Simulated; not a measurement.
# Timings for C3H3O: PBE, CCSD(T) and more

C3H3O has 7 atoms, and is taken here with a charge of +1 and with spin multiplicity 1. A run at the CCSD(T)/def2-TZVPP level (166 basis functions) finished in 10 s, on 2 threads of an Intel Xeon 6975P-C (Granite Rapids). Every run below took under a minute.

Neighbour distances: C–O 1.14 Å, C–C 1.23 to 1.81 Å, C–H 1.08 to 1.10 Å. Single points, run with an electronic-structure code. Settings: def2-TZVPP (166 functions). Each run used 2 threads of an Intel Xeon 6975P-C (Granite Rapids).
- PBE-D4: 0.75 s; energy −190.76793 hartree
- r²SCAN-D4: 1.2 s; energy −190.88197 hartree
- B3LYP-D4: 1.0 s; energy −190.99660 hartree
- PBE0-D4: 0.90 s; energy −190.76129 hartree, HOMO–LUMO gap 5.85 eV
- ωB97M-V: 2.6 s; energy −190.91685 hartree
- CCSD(T) (4 frozen orbitals): 10 s; energy −190.60258 hartree, correlation energy −0.72940 hartree

With matching settings and hardware, ωB97M-V took about 2.2 times as long as r²SCAN-D4, and CCSD(T) about 8.3 times. No ratio to r²SCAN-D4 is drawn for PBE0-D4, because of a very short run.

The CCSD(T) run was launched with `dft run in.yaml --threads 2 --pin off --events-out ev --progress --plain --max-ram 4352MiB`.

Each time is the wall time of a single run on a host shared with other jobs, which makes it rough. The times of the program are those of a development build of December 2026. Unless noted, its times include a search for a lower state from other starts. The results hold for the settings shown, and need not be converged.
